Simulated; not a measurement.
BeCu32O16 at 2 levels of theory: results, times and hardware

The system is a supercell of composition BeCu32O16 with a charge of +2 per cell. A run at the HSE06 level (49 atoms, 1×1×1 shifted k mesh) took 16 s, on one NVIDIA GB200 GPU and 8 threads of an Arm Neoverse V2. Every run below took under a minute.

Cell: 49 atoms, edges of 8.445 Å, angles of 90°, 12.29 Å³ per atom. Single point with forces, populations and analysis of states, computed with an electronic-structure code. Settings: plane waves to 420 eV with PAW; a 1×1×1 shifted k mesh; no spin polarisation; symmetry off. HSE06 took 16 s on one NVIDIA GB200 GPU and 8 threads of an Arm Neoverse V2. Result: gap 1.98 eV, largest force 0.723 eV/Å.

At one k point in this cell, the results of HSE06 may be off. The forces show that the atoms are well away from equilibrium.

Starting cell: 49 atoms, edges of 8.445 Å, angles of 90°, 12.29 Å³ per atom. Its atoms' positions may differ from those above. Relaxation of the atoms, computed with an electronic-structure code. Further output: populations. Settings: plane waves to 420 eV with PAW; a 1×1×1 shifted k mesh; no spin polarisation; symmetry off. PBEsol took 4.7 s on one NVIDIA GB200 GPU and 8 threads of an Arm Neoverse V2. Result: gap 0.70 eV.

The HSE06 run was launched with:
    dft run in.yaml --threads 8 --pin off --max-ram 118750MiB --runs-dir r --events-out ev --progress --plain --backend cuda --devices 0, --max-vram 170GiB

Times are wall-clock times, each measured once on a shared host, where other jobs can slow it. Other jobs may have used the GPU too. The times of the program are those of a development build of December 2026. Gaps lie between the cell's highest filled and lowest empty level on the k mesh. The 1×1×1 mesh is coarse, and a denser one would cost more. Results belong to these settings; their convergence is not shown here.
